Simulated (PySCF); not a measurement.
# C9H11O2P at 2 levels of theory: results, times and hardware

C9H11O2P (SMILES C=CCP(=O)(O)c1ccccc1) has 23 atoms, and is taken here as neutral and with spin multiplicity 1. An NMR calculation at the PBE0/pcSseg-1 level (266 basis functions) took 2.2 min in PySCF, on 1 thread of an Intel Xeon Platinum 8259CL (Cascade Lake).

Neighbour distances include: P–O 1.49 to 1.63 Å, C–P 1.81 to 1.82 Å, C–C 1.33 to 1.49 Å, O–H 0.97 Å. NMR calculations, run with PySCF 2.14.0 (with in-house routines). Settings: pcSseg-1 (266 functions); density fitting. Each run used 1 thread of an Intel Xeon Platinum 8259CL (Cascade Lake).

| Method | Mean C shielding (ppm) | Mean H shielding (ppm) | HOMO–LUMO gap (eV) | Wall time | Notes |
| --- | --- | --- | --- | --- | --- |
| PBE0 | 59.5 | 25.61 | 6.34 | 2.2 min | also field gradients |
| ωB97X-D | 58.7 | 25.73 | 9.90 | 2.5 min |  |

No cost ratio is given, since the runs differ in settings.

Times are wall-clock times, each measured once on a shared host, where other jobs can slow it. The results hold for the settings shown, and need not be converged.
